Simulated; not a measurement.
# The cost of calculations on Hf3Cu

The system is a crystal of composition Hf3Cu. A run at the r²SCAN level (4 atoms, 12×12×6 k mesh) took 49 s, on 1 thread of an Intel Xeon Platinum 8375C (Ice Lake). Every run below took under five minutes.

Cell: 4 atoms, space group P4/mmm, edges of 3.160, 3.160 and 7.896 Å, angles of 90°, 19.71 Å³ per atom. Single points with forces and stress, run with an electronic-structure code. Settings: a 12×12×6 k mesh; no spin polarisation. Hardware for each run: 1 thread of an Intel Xeon Platinum 8375C (Ice Lake).
- PBE (plane waves to 420 eV with PAW; also bands on a path, DOS, Bader charges, populations and fields on a grid): 81 s; no gap, pressure 0.0 GPa, largest force 0.000 eV/Å
- r²SCAN (plane waves to 500 eV with PAW): 49 s; no gap, pressure −1.6 GPa, largest force 0.154 eV/Å

No cost ratio is given, since the runs differ in settings.

The r²SCAN run was launched with `dft run input.yaml --threads 1 --pin off --max-ram 2560MiB --backend cpu --events-out ev --progress --plain --runs-dir out`.

Times are wall-clock times, each measured once on a host shared with other jobs, which makes it rough. The times of the program are those of a development build of December 2026. The results hold for the settings shown, and need not be converged.
